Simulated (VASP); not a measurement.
The cost of calculations on GeAs4

The system is a crystal of composition GeAs4. A run at the r²SCAN level (5 atoms, 6×6×8 k mesh) took 11 min in VASP, with 1 MPI rank on an AMD EPYC (Zen 5).

Cell: 5 atoms, space group Cmm2, edges of 6.204, 6.204 and 4.607 Å, angles of 90°, 90° and 106.9°, 33.93 Å³ per atom. Single points with forces, stress and fields on a grid, computed with VASP 6.6.1. Settings: a 6×6×8 k mesh; no spin polarisation.

Method  Basis                   Gap (eV)  Pressure (GPa)  Largest force (eV/Å)  Wall time  Hardware
PBE     PAW (As, Ge_d), 500 eV  0.58      0.2             0.059                 3.3 min    1 MPI rank, Intel Xeon
r²SCAN  PAW (As, Ge_d), 550 eV  0.73      −1.3            0.323                 11 min     1 MPI rank, AMD EPYC (Zen 5)

No cost ratio is given, since the runs differ in hardware and settings. The time of r²SCAN includes a first step with PBE, which took 2.6 min.

Each step of the r²SCAN run was launched with:
    mpirun -np 1 vasp_std > vasp.out

Each time is the wall time of a single run on a shared host, where other jobs can slow it. Gaps are read on the k mesh, which can miss the band edges. The results hold for the settings shown, and need not be converged.
